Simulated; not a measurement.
# Timings for La2H6O6: PBE, CCSD(T) and more

La2H6O6 has 14 atoms, and is taken here as neutral and with spin multiplicity 1. A run at the CCSD(T)/def2-SVP level (178 basis functions) took 3.2 min, on 4 threads of an Arm Neoverse V2, building on an earlier run. Every run below took under five minutes.

Neighbour distances: La–La 3.47 Å, La–O 2.20 to 2.68 Å, O–H 0.96 Å. Single points, run with an electronic-structure code. Settings: core potential. Each one ran with 4 threads of an Arm Neoverse V2.

| Method | Basis | Energy (hartree) | Correlation energy (hartree) | HOMO–LUMO gap (eV) | Wall time | Notes |
| --- | --- | --- | --- | --- | --- | --- |
| PBE-D4 | def2-TZVP (302 functions) | −518.33146 | – | 4.13 | 4.9 s | no search from other starts; started from an earlier run |
| r²SCAN-D4 | def2-TZVP (302 functions) | −518.57737 | – | 4.88 | 10 s | no search from other starts; started from an earlier run |
| PBE0-D4 | def2-TZVP (302 functions) | −518.27541 | – | 6.35 | 7.5 s | no search from other starts; started from an earlier run |
| r²SCANh-D4 | def2-TZVP (302 functions) | −518.52173 | – | 5.68 | 12 s | no search from other starts; started from an earlier run |
| ωB97M-V | def2-TZVP (302 functions) | −518.47126 | – | 9.74 | 26 s | no search from other starts; started from an earlier run |
| B2PLYP | def2-mTZVP (228 functions) | −518.14574 | – | – | 32 s | 6 frozen orbitals; also forces |
| MP2 | def2-TZVP (302 functions) | −517.52879 | −1.92355 | – | 7.5 s | 6 frozen orbitals; no search from other starts; started from an earlier run |
| RPA@PBE | def2-TZVP (302 functions) | −518.34861 | −2.85792 | – | 15 s | 6 frozen orbitals; no search from other starts; started from an earlier run |
| CCSD(T) | def2-SVP (178 functions) | −516.62273 | −1.56896 | – | 3.2 min | 6 frozen orbitals; no search from other starts; started from an earlier run |

No ratio to PBE-D4/def2-TZVP is drawn for the higher levels, because of different settings or a start from an earlier run.

The CCSD(T)/def2-SVP run was launched with `dft run in.yaml --threads 4 --pin off --events-out ev --progress --plain --max-ram 4787MiB`.

Times are wall-clock times, each measured once on a host shared with other jobs, which makes it rough. The program was a development build of December 2026, and later builds may differ in speed. Unless noted, its times include a search for a lower state from other starts. The results hold for the settings shown, and need not be converged.
